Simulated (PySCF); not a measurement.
Timings for C5H4O3: ωB97X and PBE0

C5H4O3 (SMILES C#CCC(=O)OC=O) has 12 atoms, and is taken here as neutral and with spin multiplicity 1. An NMR calculation at the PBE0/pcSseg-1 level (156 basis functions) finished in 16 s in PySCF, on 1 thread of an Intel Xeon Platinum 8375C (Ice Lake).

Neighbour distances: C–O 1.18 to 1.39 Å, C–C 1.20 to 1.51 Å, C–H 1.05 to 1.10 Å. NMR calculations with field gradients, computed with PySCF 2.14.0 (with in-house routines). Settings: density fitting.

Method  Basis                     Mean C shielding (ppm)  Mean H shielding (ppm)  HOMO–LUMO gap (eV)  Wall time  Hardware
PBE0    pcSseg-1 (156 functions)  83.8                    27.63                   6.65                16 s       1 thread, Intel Xeon Platinum 8375C (Ice Lake)
ωB97X   IGLO-II (200 functions)   89.3                    28.40                   11.39               29 s       1 thread, Arm Neoverse V1

No cost ratio is given, since the runs differ in hardware and settings.

Each time is the wall time of a single run on a shared host, where other jobs can slow it. Results belong to these settings; their convergence is not shown here.
